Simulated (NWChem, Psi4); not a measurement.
# CH5BSi at 7 levels of theory: results, times and hardware

CH5BSi (SMILES B[Si]C) has 8 atoms, and is taken here as neutral and with spin multiplicity 3, which need not be its ground state.

Neighbour distances: Si–C 1.92 Å, B–Si 1.89 Å, C–H 1.09 Å, B–H 1.17 to 1.18 Å. Single points with forces, computed with NWChem 7.3.0. Settings: unrestricted.

| Method | Basis | Energy (hartree) | Dipole (D) | Wall time | Hardware |
| --- | --- | --- | --- | --- | --- |
| r²SCAN | STO-3G (24 functions) | −351.13098 | 2.23 | 14 s | 1 thread, AMD EPYC 9R14 (Zen 4) |
| HF | STO-3G (24 functions) | −350.19274 | 1.35 | 1.7 s | 1 thread, AMD EPYC 9R45 (Zen 5) |
| B3LYP | 6-31G* (56 functions) | −355.35609 | 1.80 | 21 s | 1 thread, AMD EPYC 9R45 (Zen 5) |
| PBE0 | def2-SVP | −354.99947 | – | 32 s | 1 thread, AMD EPYC 9R14 (Zen 4) |
| TPSSh | STO-3G (24 functions) | −351.23954 | 2.12 | 16 s | 1 thread, AMD EPYC 9R14 (Zen 4) |

With matching settings and hardware, TPSSh/STO-3G took about 1.1 times as long as r²SCAN/STO-3G. No ratio to r²SCAN/STO-3G is drawn for B3LYP/6-31G* or PBE0/def2-SVP, since the runs differ in hardware or settings.

The geometry is the same as above. Single points, computed with Psi4 1.11. Settings: def2-SVPD (104 functions); unrestricted.

| Method | Energy (hartree) | Dipole (D) | Notes |
| --- | --- | --- | --- |
| ωB97M-V | −355.13464 | 1.98 |  |
| B2PLYP | −355.00058 | – | 7 frozen orbitals; density fitting for correlation |

The B2PLYP/def2-SVPD run was launched with `psi4 -i job.inp -o job.out -n 1`.

Times are wall-clock times, each measured once on a shared host, where other jobs can slow it. Results belong to these settings; their convergence is not shown here.
